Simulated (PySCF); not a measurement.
# CH5FNP at 2 levels of theory: results, times and hardware

CH5FNP (SMILES C=N.FP) has 9 atoms, and is taken here as neutral and with spin multiplicity 1. An NMR calculation at the PBE0/pcSseg-2 level (221 basis functions) needed 42 s in PySCF, on 1 thread of an Intel Xeon Platinum 8175M (Skylake). Every run below took under a minute.

Neighbour distances include: P–F 1.68 Å, C–N 1.26 Å, P–H 1.43 Å, N–H 1.02 Å. No bond of normal length joins PH2F and CH3N, which come within 2.40 Å. TDDFT calculation with polarisability, computed with PySCF 2.14.0 (with in-house routines). Settings: def2-SVPD (127 functions); density fitting. CAM-B3LYP (6 singlets and 2 triplets) took 17 s on 1 thread of an Intel Xeon Platinum 8175M (Skylake). Result: lowest singlet excitation 4.86 eV, HOMO–LUMO gap 7.93 eV.

The geometry is the same as above. NMR calculation with field gradients, computed with PySCF 2.14.0 (with in-house routines). Settings: pcSseg-2 (221 functions); density fitting. PBE0 took 42 s on 1 thread of an Intel Xeon Platinum 8175M (Skylake). Result: mean C shielding 11.3 ppm, mean H shielding 23.70 ppm, HOMO–LUMO gap 5.38 eV.

Each time is the wall time of a single run on a host shared with other jobs, which makes it rough. Results belong to these settings; their convergence is not shown here.
